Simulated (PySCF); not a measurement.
# C8H7N: results and run times by method

C8H7N (SMILES N#CCc1ccccc1) has 16 atoms, and is taken here as neutral and with spin multiplicity 1. An NMR calculation at the PBE0/pcSseg-2 level (422 basis functions) finished in 4.6 min in PySCF, on 2 threads of an Intel Xeon at 2.5 GHz. Every run below took under five minutes.

Neighbour distances: C–N 1.15 Å, C–C 1.39 to 1.51 Å, C–H 1.08 to 1.09 Å. NMR calculations, run with PySCF 2.14.0 (with in-house routines). Settings: pcSseg-2 (422 functions); density fitting. Hardware for each run: 2 threads of an Intel Xeon at 2.5 GHz.

| Method | Mean C shielding (ppm) | Mean H shielding (ppm) | HOMO–LUMO gap (eV) | Wall time | Notes |
| --- | --- | --- | --- | --- | --- |
| KT3 | 69.8 | 25.33 | 5.03 | 4.1 min |  |
| B97-2 | 64.3 | 25.20 | 6.60 | 2.9 min |  |
| PBE0 | 62.4 | 25.03 | 6.89 | 4.6 min | also field gradients and fields on a grid |
| ωB97X-D | 61.2 | 25.15 | 10.38 | 4.1 min |  |

At the same numerical settings on the same kind of machine, ωB97X-D took about as long as KT3. No ratio to KT3 is drawn for PBE0, since the runs differ in settings.

Each time is the wall time of a single run on a shared host, where other jobs can slow it. Results belong to these settings; their convergence is not shown here.
